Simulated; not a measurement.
# Ca2AgGa7: results and run times by method

The system is a crystal of composition Ca2AgGa7. A run at the r²SCAN level (10 atoms, 8×8×4 k mesh) needed 4.1 min, on 2 threads of an Arm Neoverse N1.

Cell: 10 atoms, space group P-4m2, edges of 4.244, 4.244 and 10.978 Å, angles of 90°, 19.78 Å³ per atom. Single points with forces and stress, run with an electronic-structure code. Settings: no spin polarisation.
- PBE (plane waves to 420 eV with PAW; 4×4×2 mesh): 13 s on 1 thread of an Intel Xeon Platinum 8375C (Ice Lake); no gap, pressure 2.6 GPa, largest force 0.067 eV/Å
- r²SCAN (plane waves to 500 eV with PAW; 8×8×4 mesh; also Bader charges and fields on a grid): 4.1 min on 2 threads of an Arm Neoverse N1; no gap, pressure 0.0 GPa, largest force 0.009 eV/Å

No cost ratio is given, since the runs differ in hardware and settings.

The r²SCAN run was launched with `dft run input.yaml --threads 2 --pin off --max-ram 4096MiB --backend cpu --events-out ev --progress --plain --runs-dir out`.

Times are wall-clock times, each measured once on a shared host, where other jobs can slow it. The program was a development build of December 2026, and later builds may differ in speed. Results belong to these settings; their convergence is not shown here.
